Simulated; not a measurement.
# BiTeCl at 2 levels of theory: results, times and hardware

The system is a crystal of composition BiTeCl. A relaxation of cell and atoms at the r²SCAN level (6 atoms, 9×9×2 k mesh) finished in 3.1 min, on 1 thread of an Arm Neoverse V1.

Starting cell: 6 atoms, space group P6_3mc, edges of 4.284, 4.284 and 13.090 Å, angles of 90°, 90° and 120°, 34.67 Å³ per atom. Relaxations of cell and atoms, computed with an electronic-structure code. Settings: no spin polarisation.
- PBE (plane waves to 420 eV with PAW; 6×6×2 mesh): 76 s on 1 thread of an Arm Neoverse V2; relaxed volume 37.26 Å³/atom, gap 1.59 eV
- r²SCAN (plane waves to 500 eV with PAW; 9×9×2 mesh): 3.1 min on 1 thread of an Arm Neoverse V1; relaxed volume 34.71 Å³/atom, gap 1.67 eV

No cost ratio is given, since the runs differ in hardware and settings.

The r²SCAN run was launched with `dft run input.yaml --threads 1 --pin off --max-ram 2560MiB --backend cpu --events-out ev --progress --plain --runs-dir out`.

Times are wall-clock times, each measured once on a shared host, where other jobs can slow it. The program was a development build of December 2026, and later builds may differ in speed. Gaps are read on the k mesh, which can miss the band edges. The results hold for the settings shown, and need not be converged.
